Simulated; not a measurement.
# How long does CCSD(T) take for C3H6Cl?

C3H6Cl (SMILES C[CH]CCl) has 10 atoms, and is taken here as neutral and with spin multiplicity 2. A run at the CCSD(T)/def2-SVP level (90 basis functions) took 13 s, on 2 threads of an Arm Neoverse V2.

Neighbour distances: C–Cl 1.88 Å, C–C 1.46 to 1.49 Å, C–H 1.10 to 1.11 Å. Single points, computed with an electronic-structure code. Settings: unrestricted. Each one ran with 2 threads of an Arm Neoverse V2.
- PBE0 (def2-TZVPD, 211 functions; also forces): 8.7 s; energy −577.83580 hartree, dipole 2.28 D
- MP2 (def2-TZVPP, 219 functions; 8 frozen orbitals): 5.1 s; energy −577.29487 hartree, correlation energy −0.68207 hartree
- CCSD(T) (def2-SVP, 90 functions; 8 frozen orbitals): 13 s; energy −576.93193 hartree, correlation energy −0.60687 hartree

No ratio to PBE0/def2-TZVPD is drawn for MP2/def2-TZVPP or CCSD(T)/def2-SVP, since the runs differ in settings.

Another geometry was used too. Neighbour distances: C–Cl 1.93 Å, C–C 1.43 to 1.48 Å, C–H 1.08 to 1.10 Å. Single point, computed with an electronic-structure code. Settings: def2-SVP (90 functions); unrestricted; no search from other starts. r²SCAN-D4 took 2.6 s on 2 threads of an Arm Neoverse V2. Result: energy −577.74064 hartree.

The CCSD(T)/def2-SVP run was launched with `dft run input.yaml --threads 2 --pin off --max-ram 4350MiB --events-out events.jsonl --progress --plain --runs-dir runs`.

Times are wall-clock times, each measured once on a shared host, where other jobs can slow it. The times of the program are those of a development build of December 2026. Unless noted, its times include a search for a lower state from other starts. Results belong to these settings; their convergence is not shown here.
